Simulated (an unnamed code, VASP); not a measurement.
How long does r²SCAN take for LaRhNi4?

The system is a periodic cell of composition LaRhNi4. A run at the r²SCAN level (24 atoms, 4×4×3 shifted k mesh) finished in 72 s in the unnamed code, on 8 threads of an Intel Xeon Platinum 8488C (Sapphire Rapids).

Cell: 24 atoms, space group Cmmm, edges of 6.265, 6.265 and 8.918 Å, angles of 90°, 90° and 101.9°, 14.27 Å³ per atom. Single point with forces, stress and fields on a grid, computed with VASP 6.6.1. Settings: plane waves to 600 eV with PAW (La, Ni, Rh_pv); a 5×5×4 shifted k mesh; no spin polarisation; PBEsol. Result: no gap, pressure −0.2 GPa, largest force 0.015 eV/Å.

Another cell: 24 atoms, space group Cmmm, edges of 6.305, 6.305 and 9.049 Å, angles of 90°, 90° and 101.6°, 14.68 Å³ per atom. Single point with forces, stress and populations, run with the unnamed code. Settings: plane waves to 500 eV with PAW; a 4×4×3 shifted k mesh; spin-polarised. r²SCAN took 72 s on 8 threads of an Intel Xeon Platinum 8488C (Sapphire Rapids). Result: no gap, pressure −0.1 GPa, largest force 0.011 eV/Å, net moment 8.74 μB.

The r²SCAN run was launched with:
    dft run input.yaml --threads 8 --pin off --max-ram 14336MiB --backend cpu --events-out ev --progress --plain --runs-dir out

Times are wall-clock times, each measured once on a shared host, where other jobs can slow it. The times of the unnamed code are those of a development build of December 2026. Some runs may not have reached the lowest state. The results hold for the settings shown, and need not be converged.
